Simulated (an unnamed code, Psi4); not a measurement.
# What PBE and CCSD(T) cost for Na2F2

Na2F2 has 4 atoms, and is taken here with a charge of +1 and with spin multiplicity 2. A run at the CCSD(T)/def2-TZVPP level (126 basis functions) finished in 64 s in the unnamed code, on 4 threads of an Arm Neoverse V1, building on an earlier run. Every run below took under five minutes.

Neighbour distances: Na–Na 3.88 Å, Na–F 2.17 Å. Single points, run with the unnamed code. Settings: unrestricted; no search from other starts. Hardware for each run: 4 threads of an Arm Neoverse V1.

| Method | Basis | Energy (hartree) | Correlation energy (hartree) | Wall time | Notes |
| --- | --- | --- | --- | --- | --- |
| PBE-D4 | def2-TZVP (126 functions) | −523.79619 | – | 1.6 s | started from an earlier run |
| B97M-V | def2-TZVP (126 functions) | −524.06027 | – | 6.5 s | started from an earlier run |
| r²SCAN-D4 | def2-TZVP (126 functions) | −524.07840 | – | 3.5 s | started from an earlier run |
| HF | def2-TZVP (126 functions) | −522.52885 | – | 1.6 s | started from an earlier run |
| B3LYP-D4 | 6-31G (44 functions) | −524.10326 | – | 0.90 s |  |
| LC-ωPBE | def2-TZVP (126 functions) | −523.96314 | – | 2.1 s | started from an earlier run |
| ωB97X-V | def2-TZVP (126 functions) | −524.06719 | – | 5.5 s | started from an earlier run |
| MP2 | def2-TZVP (126 functions) | −523.35245 | −0.82357 | 1.5 s | 4 frozen orbitals; started from an earlier run |
| RPA@PBE | def2-TZVP (126 functions) | −523.76249 | −1.27304 | 2.5 s | 4 frozen orbitals; started from an earlier run |
| CCSD(T) | def2-TZVPP (126 functions) | −523.39753 | −0.86865 | 64 s | 4 frozen orbitals; started from an earlier run |

No ratio to PBE-D4/def2-TZVP is drawn for the higher levels, because of different settings or a start from an earlier run.

Another geometry was used too. Neighbour distances: Na–Na 2.74 Å, Na–F 1.90 Å. Single points, run with Psi4 1.11. Settings: 6-311+G** (104 functions); unrestricted.

| Method | Energy (hartree) | Notes |
| --- | --- | --- |
| PBE | −523.69939 | also forces |
| r²SCAN | −523.97690 | also forces |
| HSE06 | −523.75572 |  |

No ratio to PBE is drawn for r²SCAN or HSE06, since the runs differ in hardware or settings.

The CCSD(T)/def2-TZVPP run was launched with `dft run in.yaml --threads 4 --pin off --events-out ev --progress --plain --max-ram 3916MiB`.

Times are wall-clock times, each measured once on a host shared with other jobs, which makes it rough. The times of the unnamed code are those of a development build of December 2026. Results belong to these settings; their convergence is not shown here.
